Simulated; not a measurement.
The cost of calculations on ZrPd3Ge2

The system is a crystal of composition ZrPd3Ge2. A run at the r²SCAN level (6 atoms, 10×10×4 k mesh) took 54 s, on 1 thread of an Intel Xeon at 2.7 GHz.

Cell: 6 atoms, space group P4mm, edges of 3.127, 3.127 and 10.083 Å, angles of 90°, 16.43 Å³ per atom. Single points with forces and stress, run with an electronic-structure code. Settings: a 10×10×4 k mesh; no spin polarisation. Hardware for each run: 1 thread of an Intel Xeon at 2.7 GHz.

Method  Basis        Gap (eV)  Pressure (GPa)  Largest force (eV/Å)  Wall time  Notes
PBE     PAW, 420 eV  none      0.0             0.006                 2.5 min    also bands on a path, DOS, Bader charges, populations and fields on a grid
r²SCAN  PAW, 500 eV  none      −3.3            0.170                 54 s

No cost ratio is given, since the runs differ in settings.

The r²SCAN run was launched with:
    dft run input.yaml --threads 1 --pin off --max-ram 2560MiB --backend cpu --events-out ev --progress --plain --runs-dir out

Each time is the wall time of a single run on a shared host, where other jobs can slow it. The program was a development build of December 2026, and later builds may differ in speed. The results hold for the settings shown, and need not be converged.
